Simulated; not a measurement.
# C5H6BN: results and run times by method

C5H6BN (SMILES BC=C(C#N)C=C) has 13 atoms, and is taken here as neutral and with spin multiplicity 1. A run at the CCSD(T)/def2-SVP level (128 basis functions) needed 9.3 s, on 2 threads of an Intel Xeon 6975P-C (Granite Rapids). Every run below took under ten seconds.

Neighbour distances include: C–N 1.16 Å, C–C 1.34 to 1.47 Å, B–C 1.54 Å, C–H 1.09 to 1.10 Å. Single points, run with an electronic-structure code. Each one ran with 2 threads of an Intel Xeon 6975P-C (Granite Rapids).

| Method | Basis | Energy (hartree) | Correlation energy (hartree) | Wall time | Notes |
| --- | --- | --- | --- | --- | --- |
| MP2 | def2-TZVPP (301 functions) | −273.07135 | −1.06823 | 7.5 s | 7 frozen orbitals |
| CCSD(T) | def2-SVP (128 functions) | −272.67257 | −0.97391 | 9.3 s | 7 frozen orbitals |

No ratio is drawn from the two times, since the runs differ in settings.

Another geometry was used too. Neighbour distances include: C–N 1.15 Å, C–C 1.33 to 1.45 Å, B–C 1.54 Å, C–H 1.08 to 1.09 Å. Single point, computed with an electronic-structure code. Settings: def2-SVP (128 functions); no search from other starts. r²SCAN-D4 took 1.2 s on 2 threads of an Intel Xeon 6975P-C (Granite Rapids). Result: energy −273.28869 hartree, HOMO–LUMO gap 3.26 eV.

The CCSD(T)/def2-SVP run was launched with `dft run input.yaml --threads 2 --pin off --max-ram 5220MiB --events-out events.jsonl --progress --plain --runs-dir runs`.

Each time is the wall time of a single run on a host shared with other jobs, which makes it rough. The times of the program are those of a development build of December 2026. Unless noted, its times include a search for a lower state from other starts. Results belong to these settings; their convergence is not shown here.
